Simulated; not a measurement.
# How long does B2PLYP take for In3As3?

In3As3 has 6 atoms, and is taken here with a charge of +1 and with spin multiplicity 2. A run at the B2PLYP/def2-mTZVPP level (216 basis functions) took 1.7 min, on 4 threads of an Arm Neoverse V2. Every run below took under five minutes.

Neighbour distances: In–In 3.14 Å, In–As 2.74 to 3.04 Å, As–As 2.46 to 2.51 Å. Single points, computed with an electronic-structure code. Settings: unrestricted; no search from other starts; core potential. Hardware for each run: 4 threads of an Arm Neoverse V2.
- PBE-D4 (def2-SVP, 174 functions; started from an earlier run): 7.5 s; energy −7276.20403 hartree
- HF (def2-SVP, 174 functions; started from an earlier run): 13 s; energy −7269.32748 hartree
- PBE0-D4 (def2-SVP, 174 functions): 18 s; energy −7276.36889 hartree
- B2PLYP (def2-mTZVPP, 216 functions; 39 frozen orbitals; also forces): 1.7 min; energy −7276.04799 hartree

No ratio to PBE-D4/def2-SVP is drawn for PBE0-D4/def2-SVP or B2PLYP/def2-mTZVPP, since the runs differ in settings.

The B2PLYP/def2-mTZVPP run was launched with `dft run in.yaml --threads 4 --pin off --events-out ev --progress --plain --max-ram 4787MiB`.

Times are wall-clock times, each measured once on a host shared with other jobs, which makes it rough. The program was a development build of December 2026, and later builds may differ in speed. The results hold for the settings shown, and need not be converged.
